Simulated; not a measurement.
# What PBE and r²SCAN cost for MoCu2N3

The system is a crystal of composition MoCu2N3. A run at the r²SCAN level (6 atoms, 12×12×4 k mesh) took 26 s, on 1 thread of an Arm Neoverse V1. Every run below took under a minute.

Cell: 6 atoms, space group P-3m1, edges of 2.954, 2.954 and 8.124 Å, angles of 90°, 90° and 120°, 10.23 Å³ per atom. Single points with forces and stress, computed with an electronic-structure code. Settings: a 12×12×4 k mesh; no spin polarisation.

| Method | Basis | Gap (eV) | Pressure (GPa) | Largest force (eV/Å) | Wall time | Hardware |
| --- | --- | --- | --- | --- | --- | --- |
| PBE | PAW, 420 eV | none | 0.1 | 0.030 | 3.2 s | 4 threads, Arm Neoverse V1 |
| r²SCAN | PAW, 500 eV | none | −4.7 | 0.170 | 26 s | 1 thread, Arm Neoverse V1 |

No ratio is drawn from the two times, since the runs differ in hardware and settings.

The r²SCAN run was launched with `dft run input.yaml --threads 1 --pin off --max-ram 2560MiB --backend cpu --events-out ev --progress --plain --runs-dir out`.

Times are wall-clock times, each measured once on a host shared with other jobs, which makes it rough. The times of the program are those of a development build of December 2026. Results belong to these settings; their convergence is not shown here.
